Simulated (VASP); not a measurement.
How long does r²SCAN take for ReSe?

The system is a crystal of composition ReSe. A run at the r²SCAN level (4 atoms, 10×10×6 k mesh) took 14 min in VASP, with 1 MPI rank on an Intel Xeon Platinum 8259CL (Cascade Lake).

Starting cell: 4 atoms, space group P6_3/mmc, edges of 3.870, 3.870 and 5.394 Å, angles of 90°, 90° and 120°, 17.50 Å³ per atom. Relaxation of cell and atoms, run with VASP 6.6.1. Further output: populations. Settings: plane waves to 600 eV with PAW (Re, Se); a 10×10×6 k mesh; spin-polarised. PBEsol took 12 min with 1 MPI rank on an Intel Xeon. Result: relaxed volume 17.19 Å³/atom, no gap.

Another cell: 4 atoms, space group P6_3/mmc, edges of 3.790, 3.790 and 5.890 Å, angles of 90°, 90° and 60°, 18.32 Å³ per atom. Single point with forces and stress, run with VASP 6.6.1. Settings: plane waves to 520 eV with PAW (Re, Se); a 10×10×6 k mesh; no spin polarisation. r²SCAN took 14 min with 1 MPI rank on an Intel Xeon Platinum 8259CL (Cascade Lake). Result: no gap, pressure −12.4 GPa.

The time of r²SCAN includes a first step with PBE, which took 2.8 min.

Each step of the r²SCAN run was launched with:
    mpirun -np 1 vasp_std > vasp.out

Times are wall-clock times, each measured once on a shared host, where other jobs can slow it. Results belong to these settings; their convergence is not shown here.
